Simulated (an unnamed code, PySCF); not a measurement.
# What r²SCAN and CCSD(T) cost for C2H9NSi3

C2H9NSi3 (SMILES C[Si]([SiH3])([SiH3])C#N) has 15 atoms, and is taken here as neutral and with spin multiplicity 1. A run at the CCSD(T)/def2-SVP level (141 basis functions) finished in 34 s in the unnamed code, on 2 threads of an Arm Neoverse V2.

Neighbour distances include: Si–Si 2.36 Å, Si–C 1.87 to 1.89 Å, C–N 1.16 Å, Si–H 1.49 Å. Single points, computed with the unnamed code. Each one ran with 2 threads of an Arm Neoverse V2.
- MP2 (def2-TZVPP, 345 functions; 18 frozen orbitals): 18 s; energy −1003.20303 hartree, correlation energy −0.88755 hartree
- CCSD(T) (def2-SVP, 141 functions; 18 frozen orbitals): 34 s; energy −1002.68141 hartree, correlation energy −0.82735 hartree

No ratio is drawn from the two times, since the runs differ in settings.

Another geometry was used too. Neighbour distances include: Si–Si 2.33 Å, Si–C 1.88 to 1.91 Å, C–N 1.15 Å, Si–H 1.46 to 1.47 Å. NMR calculation with field gradients and fields on a grid, computed with PySCF 2.14.0 (with in-house routines). Settings: pcSseg-1 (168 functions); density fitting; PBE0. Result: mean C shielding 125.0 ppm, mean H shielding 29.09 ppm, HOMO–LUMO gap 7.48 eV.

Another geometry was used too. Neighbour distances include: Si–Si 2.33 Å, Si–C 1.88 to 1.92 Å, C–N 1.15 Å, Si–H 1.46 to 1.47 Å. Single point, run with the unnamed code. Settings: def2-SVP (141 functions); no search from other starts. r²SCAN-D4 took 4.2 s on 2 threads of an Arm Neoverse V2. Result: energy −1004.31227 hartree, HOMO–LUMO gap 6.05 eV.

The CCSD(T)/def2-SVP run was launched with `dft run input.yaml --threads 2 --pin off --max-ram 5220MiB --events-out events.jsonl --progress --plain --runs-dir runs`.

Times are wall-clock times, each measured once on a shared host, where other jobs can slow it. The unnamed code was a development build of December 2026, and later builds may differ in speed. Unless noted, its times include a search for a lower state from other starts. Results belong to these settings; their convergence is not shown here.
